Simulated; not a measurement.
# Rb: results and run times by method

The system is a crystal of composition Rb. A relaxation of cell and atoms at the r²SCAN level (4 atoms, 4×4×2 k mesh) needed 4.3 min, on 1 thread of an Arm Neoverse V1.

Starting cell: 4 atoms, space group Pnma, edges of 5.740, 4.640 and 12.380 Å, angles of 90°, 82.43 Å³ per atom. Relaxations of cell and atoms, run with an electronic-structure code. Settings: a 4×4×2 k mesh; no spin polarisation. Hardware for each run: 1 thread of an Arm Neoverse V1.
- PBE (plane waves to 420 eV with PAW): 65 s; relaxed volume 94.74 Å³/atom, no gap
- PBEsol (plane waves to 420 eV with PAW): 73 s; relaxed volume 87.99 Å³/atom, no gap
- r²SCAN (plane waves to 500 eV with PAW): 4.3 min; relaxed volume 97.29 Å³/atom, no gap

No ratio to PBE is drawn for r²SCAN, since the runs differ in settings.

The r²SCAN run was launched with `dft run input.yaml --threads 1 --pin off --max-ram 2560MiB --backend cpu --events-out ev --progress --plain --runs-dir out`.

Times are wall-clock times, each measured once on a host shared with other jobs, which makes it rough. The program was a development build of December 2026, and later builds may differ in speed. The results hold for the settings shown, and need not be converged.
